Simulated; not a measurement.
C6H5MoN3O2 at 7 levels of theory: results, times and hardware

C6H5MoN3O2 has 17 atoms, and is taken here as neutral and with spin multiplicity 1. A run at the CCSD(T)/def2-TZVP level (411 basis functions) needed 2.6 min, on one NVIDIA H100 GPU and 2 threads of an AMD EPYC 7R13 (Zen 3), building on an earlier run.

Neighbour distances include: Mo–N 1.84 Å, Mo–C 2.08 to 2.40 Å, N–O 1.17 Å, C–N 1.18 Å. Single points, run with an electronic-structure code. Settings: core potential.

Method        Basis                       Energy (hartree)  Correlation energy (hartree)  HOMO–LUMO gap (eV)  Dipole (D)  Wall time  Hardware                                            Notes
PBE-D4        def2-TZVP (411 functions)   −614.24437        –                             1.61                6.89        3.3 s      1 × NVIDIA H100 + 2 threads, AMD EPYC 7R13 (Zen 3)  no search from other starts; density fitting; started from an earlier run; also forces
r²SCAN-D4     def2-TZVP (411 functions)   −614.55010        –                             1.82                –           3.2 s      1 × NVIDIA H100 + 2 threads, AMD EPYC 7R13 (Zen 3)  no search from other starts; density fitting; started from an earlier run
HSE06-D3(BJ)  def2-mTZVP (267 functions)  −614.06859        –                             –                   –           46 s       2 threads, AMD EPYC 7R13 (Zen 3)
PBE0-D4       def2-TZVP (411 functions)   −614.15108        –                             3.50                7.16        3.6 s      1 × NVIDIA H100 + 2 threads, AMD EPYC 7R13 (Zen 3)  no search from other starts; density fitting; started from an earlier run; also forces
ωB97M-V       def2-TZVP (411 functions)   −614.48603        –                             7.62                –           6.5 s      1 × NVIDIA H100 + 2 threads, AMD EPYC 7R13 (Zen 3)  no search from other starts; density fitting; started from an earlier run
RPA@PBE       def2-TZVP (411 functions)   −614.38955        −3.76662                      –                   –           6.5 s      1 × NVIDIA H100 + 2 threads, AMD EPYC 7R13 (Zen 3)  11 frozen orbitals; no search from other starts; started from an earlier run
CCSD(T)       def2-TZVP (411 functions)   −613.44372        −2.66928                      –                   –           2.6 min    1 × NVIDIA H100 + 2 threads, AMD EPYC 7R13 (Zen 3)  11 frozen orbitals; no search from other starts; started from an earlier run

No ratio to PBE-D4/def2-TZVP is drawn for the higher levels, because of different hardware or settings or a start from an earlier run.

The CCSD(T)/def2-TZVP run was launched with:
    dft run in.yaml --threads 2 --pin off --events-out ev --progress --plain --max-ram 22528MiB --backend cuda --devices 0, --max-vram 18GiB

Times are wall-clock times, each measured once on a shared host, where other jobs can slow it. Other jobs may have used the GPU too. The program was a development build of December 2026, and later builds may differ in speed. Unless noted, its times include a search for a lower state from other starts. The results hold for the settings shown, and need not be converged.
